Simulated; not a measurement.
How long does B3LYP take for GeH2OClF3?

GeH2OClF3 has 8 atoms, and is taken here as neutral and with spin multiplicity 1. A geometry optimisation at the B3LYP/def2-SVP level (116 basis functions) finished in 14 s, on 4 threads of an Intel Xeon 6975P-C (Granite Rapids). Every run below took under a minute.

Neighbour distances at the start: Ge–Cl 2.19 Å, Ge–F 1.71 to 1.72 Å, O–H 0.97 to 0.98 Å. No bond of normal length joins GeClF3 and H2O, which come within 2.57 Å. Geometry optimisation, computed with an electronic-structure code. Settings: def2-SVP (116 functions). B3LYP took 14 s on 4 threads of an Intel Xeon 6975P-C (Granite Rapids). Result: energy −2912.66354 hartree, dipole 4.55 D.

Neighbour distances at the start: Ge–Cl 2.18 Å, Ge–F 1.68 to 1.69 Å, O–H 0.95 to 0.97 Å. No bond of normal length joins GeClF3 and H2O, which come within 2.58 Å. Geometry optimisation, run with an electronic-structure code. Settings: def2-SVP (116 functions). HF took 18 s on 2 threads of an Intel Xeon 6975P-C (Granite Rapids). Result: energy −2908.65768 hartree, dipole 4.63 D.

The B3LYP run was launched with:
    dft run input.yaml --threads 4 --pin off --max-ram 5120MiB --backend cpu --events-out ev --progress --plain --runs-dir out

Times are wall-clock times, each measured once on a shared host, where other jobs can slow it. The program was a development build of December 2026, and later builds may differ in speed. Unless noted, its times include a search for a lower state from other starts. Results belong to these settings; their convergence is not shown here.
